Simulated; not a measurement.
# B32N31F at 2 levels of theory: results, times and hardware

The system is a supercell of composition B32N31F with a charge of +2 per cell. A run at the HSE06 level (64 atoms, 1×1×1 shifted k mesh) needed 11 s, on one NVIDIA H100 GPU and 4 threads of an AMD EPYC 7R13 (Zen 3). Every run below took under a minute.

Cell: 64 atoms, edges of 7.212 Å, angles of 90°, 5.86 Å³ per atom. Single points with forces, populations and analysis of states, computed with an electronic-structure code. Settings: a 1×1×1 shifted k mesh; no spin polarisation; symmetry off. Each one ran with one NVIDIA H100 GPU and 4 threads of an AMD EPYC 7R13 (Zen 3).
- r²SCAN (plane waves to 500 eV with PAW): 4.7 s; gap 4.97 eV, largest force 0.143 eV/Å
- HSE06 (plane waves to 420 eV with PAW): 11 s; gap 5.83 eV, largest force 0.103 eV/Å

No cost ratio is given, since the runs differ in settings.

The HSE06 run was launched with `dft run in.yaml --threads 4 --pin off --max-ram 42750MiB --runs-dir r --events-out ev --progress --plain --backend cuda --devices 0, --max-vram 37GiB`.

Each time is the wall time of a single run on a shared host, where other jobs can slow it. Other jobs may have used the GPU too. The program was a development build of December 2026, and later builds may differ in speed. Gaps lie between the cell's highest filled and lowest empty level on the k mesh. The 1×1×1 mesh is coarse, and a denser one would cost more. The results hold for the settings shown, and need not be converged.
